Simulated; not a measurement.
What PBE and CCSD(T) cost for C2H7NS2

C2H7NS2 (SMILES CC(N)(S)S) has 12 atoms, and is taken here as neutral and with spin multiplicity 1. A run at the CCSD(T)/def2-TZVPP level (275 basis functions) took 4.0 min, on 4 threads of an Arm Neoverse V1. Every run below took under five minutes.

Neighbour distances include: C–S 1.82 to 1.83 Å, C–N 1.45 Å, C–C 1.52 Å, S–H 1.34 Å. Single points, computed with an electronic-structure code. Hardware for each run: 4 threads of an Arm Neoverse V1.

Method     Basis                       Energy (hartree)  Correlation energy (hartree)  HOMO–LUMO gap (eV)  Dipole (D)  Wall time  Notes
PBE-D4     def2-TZVPP (275 functions)  −931.12627        –                             4.34                1.89        3.4 s      also forces
r²SCAN-D4  def2-TZVPP (275 functions)  −931.50218        –                             4.85                1.97        6.5 s      also forces
B3LYP-D4   def2-TZVPP (275 functions)  −931.68962        –                             6.05                1.92        7.0 s      also forces
PBE0-D4    def2-TZVPP (275 functions)  −931.20586        –                             6.53                –           4.2 s
ωB97X-V    def2-TZVPP (275 functions)  −931.47588        –                             11.02               –           11 s
B2PLYP     def2-TZVPP (275 functions)  −931.25833        –                             –                   –           8.0 s      13 frozen orbitals
MP2        def2-QZVPP (521 functions)  −930.41033        −0.99549                      –                   –           32 s       13 frozen orbitals
CCSD(T)    def2-TZVPP (275 functions)  −930.41049        −1.02469                      –                   –           4.0 min    13 frozen orbitals

On like hardware and at like settings, r²SCAN-D4/def2-TZVPP took about 1.9 times as long as PBE-D4/def2-TZVPP, and B3LYP-D4/def2-TZVPP about 2.1 times. No ratio to PBE-D4/def2-TZVPP is drawn for the other higher levels, since the runs differ in settings.

The CCSD(T)/def2-TZVPP run was launched with:
    dft run in.yaml --threads 4 --pin off --events-out ev --progress --plain --max-ram 10444MiB

Times are wall-clock times, each measured once on a host shared with other jobs, which makes it rough. The times of the program are those of a development build of December 2026. Unless noted, its times include a search for a lower state from other starts. Results belong to these settings; their convergence is not shown here.
